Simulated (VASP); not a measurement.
# The cost of calculations on In4P5

The system is a slab of composition In4P5. A run at the r²SCAN level (9 atoms, 8×8×1 k mesh) needed 42 min in VASP, with 1 MPI rank on an Intel Xeon Platinum 8259CL (Cascade Lake).

Cell: 9 atoms, edges of 4.157, 4.157 and 26.756 Å, angles of 90°. Single points with forces and stress, run with VASP 6.6.1. Settings: plane waves to 520 eV with PAW (In_d, P); an 8×8×1 k mesh; no spin polarisation. Each one ran with 1 MPI rank on an Intel Xeon Platinum 8259CL (Cascade Lake).
- PBE: 15 min; no gap, largest force 0.381 eV/Å
- PBEsol (also fields on a grid): 17 min; no gap, largest force 0.426 eV/Å
- r²SCAN: 42 min; no gap, largest force 0.397 eV/Å

No ratio to PBE is drawn for r²SCAN, since the runs differ in settings. The time of r²SCAN includes a first step with PBE, which took 5.9 min.

Each step of the r²SCAN run was launched with `mpirun -np 1 vasp_std > vasp.out`.

Each time is the wall time of a single run on a shared host, where other jobs can slow it. The results hold for the settings shown, and need not be converged.
